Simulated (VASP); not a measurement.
The cost of calculations on ReBrF

The system is a crystal of composition ReBrF. A run at the r²SCAN level (6 atoms, 9×9×5 k mesh) needed 8.1 min in VASP, with 1 MPI rank on an AMD EPYC (Zen 4).

Cell: 6 atoms, space group P4/nmm, edges of 3.675, 3.675 and 7.632 Å, angles of 90°, 17.18 Å³ per atom. Single points with forces and stress, run with VASP 6.6.1.

Method      Basis                    k mesh  Gap (eV)  Pressure (GPa)  Largest force (eV/Å)  Wall time  Hardware                           Notes
PBEsol+SOC  PAW (Br, F, Re), 520 eV  5×5×3   –         5.3             3.124                 11 min     1 MPI rank, AMD EPYC 7R13 (Zen 3)  noncollinear spin; also populations
r²SCAN      PAW (Br, F, Re), 660 eV  9×9×5   none      −0.7            2.172                 8.1 min    1 MPI rank, AMD EPYC (Zen 4)       no spin polarisation

No ratio is drawn from the two times, since the runs differ in hardware and settings. The forces show that the atoms are well away from equilibrium. The time of r²SCAN includes a first step with PBE, which took 1.8 min.

Each step of the r²SCAN run was launched with:
    mpirun -np 1 vasp_std > vasp.out

Each time is the wall time of a single run on a shared host, where other jobs can slow it. Results belong to these settings; their convergence is not shown here.
